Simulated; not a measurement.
# How long does CCSD(T) take for GeSi2H6Cl2?

GeSi2H6Cl2 (SMILES [SiH3][GeH2][SiH](Cl)Cl) has 11 atoms, and is taken here as neutral and with spin multiplicity 1. A run at the CCSD(T)/def2-SVP level (134 basis functions) needed 28 s, on 2 threads of an Arm Neoverse V2.

Neighbour distances: Ge–Si 2.37 to 2.38 Å, Si–Cl 2.07 Å, Ge–H 1.54 Å, Si–H 1.49 Å. Single points, computed with an electronic-structure code. Each one ran with 2 threads of an Arm Neoverse V2.

| Method | Basis | Energy (hartree) | Correlation energy (hartree) | HOMO–LUMO gap (eV) | Dipole (D) | Wall time | Notes |
| --- | --- | --- | --- | --- | --- | --- | --- |
| PBE0 | def2-SVPD (188 functions) | −3578.57476 | – | 7.37 | 1.68 | 12 s | also forces |
| MP2 | def2-TZVPP (300 functions) | −3576.76920 | −0.88622 | – | – | 16 s | 29 frozen orbitals |
| CCSD(T) | def2-SVP (134 functions) | −3575.87213 | −0.77856 | – | – | 28 s | 29 frozen orbitals |

No ratio to PBE0/def2-SVPD is drawn for MP2/def2-TZVPP or CCSD(T)/def2-SVP, since the runs differ in settings.

Another geometry was used too. Neighbour distances: Ge–Si 2.34 to 2.35 Å, Si–Cl 2.02 Å, Ge–H 1.51 Å, Si–H 1.46 Å. Single point, run with an electronic-structure code. Settings: def2-SVP (134 functions); no search from other starts. r²SCAN-D4 took 4.2 s on 2 threads of an Arm Neoverse V2. Result: energy −3579.24800 hartree, HOMO–LUMO gap 6.00 eV.

The CCSD(T)/def2-SVP run was launched with `dft run input.yaml --threads 2 --pin off --max-ram 6090MiB --events-out events.jsonl --progress --plain --runs-dir runs`.

Times are wall-clock times, each measured once on a host shared with other jobs, which makes it rough. The times of the program are those of a development build of December 2026. Unless noted, its times include a search for a lower state from other starts. The results hold for the settings shown, and need not be converged.
